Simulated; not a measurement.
# What HF and r²SCAN cost for C5H6BrClO

C5H6BrClO (SMILES CC1CC(Cl)=C(Br)O1) has 14 atoms, and is taken here as neutral and with spin multiplicity 1. A run at the r²SCAN-D4/def2-SVP level (164 basis functions) needed 2.4 s, on 4 threads of an Arm Neoverse V2. Every run below took under ten seconds.

Neighbour distances include: C–Br 1.86 Å, C–Cl 1.71 Å, C–O 1.35 to 1.44 Å, C–C 1.33 to 1.55 Å. Single points, computed with an electronic-structure code. Each run used 4 threads of an Arm Neoverse V2.

| Method | Basis | Energy (hartree) | Wall time | Notes |
| --- | --- | --- | --- | --- |
| r²SCAN-D4 | def2-SVP (164 functions) | −3302.85160 | 2.4 s | no search from other starts |
| HF | STO-3G (63 functions) | −3263.61366 | 0.28 s |  |

No ratio is drawn from the two times, since the runs differ in settings.

The r²SCAN-D4/def2-SVP run was launched with `dft run input.yaml --threads 4 --pin off --max-ram 7830MiB --events-out events.jsonl --progress --plain --runs-dir runs`.

Times are wall-clock times, each measured once on a shared host, where other jobs can slow it. The program was a development build of December 2026, and later builds may differ in speed. Unless noted, its times include a search for a lower state from other starts. The results hold for the settings shown, and need not be converged.
